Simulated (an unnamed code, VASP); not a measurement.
# The cost of calculations on Ta2SnSb4

The system is a crystal of composition Ta2SnSb4. A relaxation of cell and atoms at the r²SCAN+rVV10 level (7 atoms, 4×4×8 k mesh) finished in 88 s in the unnamed code, on 4 threads of an Arm Neoverse V1.

Starting cell: 7 atoms, space group P4/mmm, edges of 7.363, 7.363 and 3.031 Å, angles of 90°, 23.47 Å³ per atom. Relaxation of cell and atoms, computed with the unnamed code. Settings: plane waves to 500 eV with PAW; a 4×4×8 k mesh; no spin polarisation. r²SCAN+rVV10 took 88 s on 4 threads of an Arm Neoverse V1. Result: relaxed volume 24.42 Å³/atom, no gap.

The cell is the same as at the start above. Single point with forces, stress and fields on a grid, computed with VASP 6.6.1. Settings: plane waves to 500 eV with PAW (Sb, Sn_d, Ta_pv); a 4×4×6 k mesh; no spin polarisation; PBEsol. Result: no gap, pressure 0.2 GPa, largest force 0.005 eV/Å.

The r²SCAN+rVV10 run was launched with `dft run input.yaml --threads 4 --pin off --max-ram 4608MiB --backend cpu --events-out ev --progress --plain --runs-dir out`.

Each time is the wall time of a single run on a host shared with other jobs, which makes it rough. The unnamed code was a development build of December 2026, and later builds may differ in speed. The results hold for the settings shown, and need not be converged.
